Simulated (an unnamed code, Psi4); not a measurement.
The cost of calculations on C2ClF3

C2ClF3 (SMILES FC(F)=C(F)Cl) has 6 atoms, and is taken here as neutral and with spin multiplicity 3, which need not be its ground state. A run at the CCSD(T)/cc-pVDZ level (88 basis functions) needed 2.2 min in the unnamed code, on 1 thread of an Arm Neoverse V1.

Neighbour distances: C–Cl 1.69 Å, C–F 1.31 to 1.32 Å, C–C 1.32 Å. Single points, run with the unnamed code. Settings: cc-pVDZ (88 functions); unrestricted. Each run used 1 thread of an Arm Neoverse V1.

Method    Energy (hartree)  Correlation energy (hartree)  Wall time  Notes
BLYP      −835.68401        –                             12 s
PBE       −835.18393        –                             14 s
r²SCAN    −835.55242        –                             28 s
HF        −833.36320        –                             5.4 s
B3LYP     −835.74620        –                             15 s
PBE0      −835.22274        –                             17 s
ωB97M-V   −835.62083        –                             2.0 min
PBE-QIDH  −834.97500        –                             21 s       10 frozen orbitals
MP2       −834.26297        −0.89977                      5.7 s      10 frozen orbitals
RPA@PBE   −834.66424        −1.36467                      26 s       10 frozen orbitals
CCSD(T)   −834.31849        −0.95530                      2.2 min    10 frozen orbitals

No ratio to PBE is drawn for the higher levels, because of different settings or searches for a lower state. MP2 gives 94 % of the correlation energy of CCSD(T).

The geometry is the same as above. Single points, run with Psi4 1.11. Settings: cc-pVDZ (88 functions); unrestricted.

Method      Energy (hartree)  Correlation energy (hartree)  Dipole (D)  Notes
PBE         −835.18393        –                             0.43
r²SCAN      −835.55236        –                             0.44
HF          −833.27573        –                             2.83
PBE0        −835.22274        –                             0.51
DSD-PBEP86  −834.70168        –                             –           10 frozen orbitals; density fitting for correlation
MP2         −834.20899        −0.93326                      –           10 frozen orbitals
MP3         −834.21842        −0.94269                      –           10 frozen orbitals
CCSD        −834.23455        −0.95882                      –           10 frozen orbitals

MP2 gives 97 % of the correlation energy of CCSD.

The CCSD(T) run was launched with:
    dft run in.yaml --threads 1 --pin off --max-ram 3480MiB --events-out events.jsonl --progress --plain --runs-dir runs

Times are wall-clock times, each measured once on a shared host, where other jobs can slow it. The times of the unnamed code are those of a development build of December 2026. Unless noted, its times include a search for a lower state from other starts. The results hold for the settings shown, and need not be converged.
